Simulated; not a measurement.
Timings for C6H11Cl: r²SCAN, CCSD(T) and more

C6H11Cl (SMILES CCC(C)=C(C)Cl) has 18 atoms, and is taken here as neutral and with spin multiplicity 1. A run at the CCSD(T)/def2-SVP level (157 basis functions) finished in 54 s, on 4 threads of an Arm Neoverse V1. Every run below took under a minute.

Neighbour distances: C–Cl 1.78 Å, C–C 1.35 to 1.54 Å, C–H 1.10 Å. Single points, run with an electronic-structure code. Hardware for each run: 4 threads of an Arm Neoverse V1.

Method   Basis                       Energy (hartree)  Correlation energy (hartree)  Wall time  Notes
MP2      def2-TZVPP (382 functions)  −694.41577        −1.22192                      20 s       11 frozen orbitals
CCSD(T)  def2-SVP (157 functions)    −693.88346        −1.10027                      54 s       11 frozen orbitals

No ratio is drawn from the two times, since the runs differ in settings.

Another geometry was used too. Neighbour distances: C–Cl 1.75 Å, C–C 1.33 to 1.53 Å, C–H 1.09 Å. Single point, run with an electronic-structure code. Settings: def2-SVP (157 functions); no search from other starts. r²SCAN-D4 took 2.9 s on 4 threads of an Arm Neoverse V1. Result: energy −694.95914 hartree.

The CCSD(T)/def2-SVP run was launched with:
    dft run input.yaml --threads 4 --pin off --max-ram 7830MiB --events-out events.jsonl --progress --plain --runs-dir runs

Times are wall-clock times, each measured once on a shared host, where other jobs can slow it. The times of the program are those of a development build of December 2026. Unless noted, its times include a search for a lower state from other starts. The results hold for the settings shown, and need not be converged.
